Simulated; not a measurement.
# How long does r²SCAN take for Si2SbHBrF?

Si2SbHBrF (SMILES F[Si]([SiH])=[Sb][Br]) has 6 atoms, and is taken here as neutral and with spin multiplicity 1. A run at the r²SCAN-D4/def2-SVP level (113 basis functions) took 1.3 s, on 2 threads of an Intel Xeon 6975P-C (Granite Rapids). Every run below took under ten seconds.

Neighbour distances include: Sb–Br 2.61 Å, Si–Sb 2.48 Å, Si–Si 2.26 Å, Si–F 1.66 Å. Single points, computed with an electronic-structure code. Each one ran with 2 threads of an Intel Xeon 6975P-C (Granite Rapids).

| Method | Basis | Energy (hartree) | HOMO–LUMO gap (eV) | Wall time | Notes |
| --- | --- | --- | --- | --- | --- |
| r²SCAN-D4 | def2-SVP (113 functions) | −3493.26999 | 0.88 | 1.3 s | no search from other starts; core potential |
| HF | STO-3G (69 functions) | −9465.81403 | – | 0.95 s |  |

No cost ratio is given, since the runs differ in settings.

The r²SCAN-D4/def2-SVP run was launched with `dft run input.yaml --threads 2 --pin off --max-ram 4350MiB --events-out events.jsonl --progress --plain --runs-dir runs`.

Times are wall-clock times, each measured once on a host shared with other jobs, which makes it rough. The times of the program are those of a development build of December 2026. Unless noted, its times include a search for a lower state from other starts. The results hold for the settings shown, and need not be converged.
